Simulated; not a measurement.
# CH8OSi3: results and run times by method

CH8OSi3 has 13 atoms, and is taken here with a charge of +1 and with spin multiplicity 2. A run at the revPBE0/aug-cc-pVTZ level (426 basis functions) needed 32 s, on 4 threads of an Intel Xeon Platinum 8375C (Ice Lake). Every run below took under five minutes.

Neighbour distances include: Si–Si 2.34 to 2.35 Å, Si–O 1.66 Å, Si–C 1.92 Å, C–O 1.42 Å. Single points with forces, computed with an electronic-structure code. Each run used 4 threads of an Intel Xeon Platinum 8375C (Ice Lake).
- SVWN5 (STO-3G, 45 functions; restricted open-shell; scalar-relativistic): 0.90 s; energy −971.78008 hartree
- B97M-V (aug-cc-pVTZ, 426 functions; unrestricted): 92 s; energy −986.14738 hartree
- revPBE0 (aug-cc-pVTZ, 426 functions; restricted open-shell): 32 s; energy −986.16876 hartree

No ratio to SVWN5/STO-3G is drawn for B97M-V/aug-cc-pVTZ or revPBE0/aug-cc-pVTZ, since the runs differ in settings.

The revPBE0/aug-cc-pVTZ run was launched with `dft run in.yaml --threads 4 --pin off --events-out ev --progress --plain --max-ram 10444MiB`.

Each time is the wall time of a single run on a shared host, where other jobs can slow it. The program was a development build of December 2026, and later builds may differ in speed. Unless noted, its times include a search for a lower state from other starts. Results belong to these settings; their convergence is not shown here.
